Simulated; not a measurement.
# CH7FOSi2: results and run times by method

CH7FOSi2 (SMILES C[Si](O)(F)[SiH3]) has 12 atoms, and is taken here as neutral and with spin multiplicity 3, which need not be its ground state. A run at the ωB97/ANO-RCC-VTZP level (256 basis functions) needed 40 s, on 4 threads of an Arm Neoverse V1. Every run below took under a minute.

Neighbour distances include: Si–Si 2.34 Å, Si–F 1.61 Å, Si–O 1.64 Å, Si–C 1.86 Å. Single point with forces, computed with an electronic-structure code. Settings: def2-SVPD (170 functions); restricted open-shell; no search from other starts. B3LYP5 took 23 s on 4 threads of an Arm Neoverse V1. Result: energy −795.75011 hartree, dipole 2.67 D.

Another geometry was used too. Neighbour distances include: Si–Si 2.62 Å, Si–F 1.80 Å, Si–O 1.84 Å, Si–C 2.08 Å. The geometry need not be a minimum. Single point with forces, run with an electronic-structure code. Settings: ANO-RCC-VTZP (256 functions); restricted open-shell. ωB97 took 40 s on 4 threads of an Arm Neoverse V1. Result: energy −797.63553 hartree, dipole 3.09 D.

The ωB97/ANO-RCC-VTZP run was launched with `dft run in.yaml --threads 4 --pin off --events-out ev --progress --plain --max-ram 10444MiB`.

Each time is the wall time of a single run on a shared host, where other jobs can slow it. The times of the program are those of a development build of December 2026. Unless noted, its times include a search for a lower state from other starts. Results belong to these settings; their convergence is not shown here.
